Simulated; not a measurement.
# What MP2 and CCSD(T) cost for CaSiH3OI

CaSiH3OI has 7 atoms, and is taken here as neutral and with spin multiplicity 1. A run at the CCSD(T)/def2-SVP level (97 basis functions) finished in 17 s, on 1 thread of an Arm Neoverse V1.

Neighbour distances include: Ca–I 3.05 Å, Si–I 2.89 Å, Ca–Si 3.40 Å, Ca–O 2.27 Å. Single points, computed with an electronic-structure code. Settings: core potential. Each run used 1 thread of an Arm Neoverse V1.
- MP2 (def2-TZVPP, 201 functions; 15 frozen orbitals): 11 s; energy −1340.16380 hartree, correlation energy −1.07027 hartree
- CCSD(T) (def2-SVP, 97 functions; 15 frozen orbitals): 17 s; energy −1339.38797 hartree, correlation energy −0.58330 hartree

No ratio is drawn from the two times, since the runs differ in settings.

The CCSD(T)/def2-SVP run was launched with `dft run input.yaml --threads 1 --pin off --max-ram 2610MiB --events-out events.jsonl --progress --plain --runs-dir runs`.

Times are wall-clock times, each measured once on a host shared with other jobs, which makes it rough. The times of the program are those of a development build of December 2026. Unless noted, its times include a search for a lower state from other starts. Results belong to these settings; their convergence is not shown here.
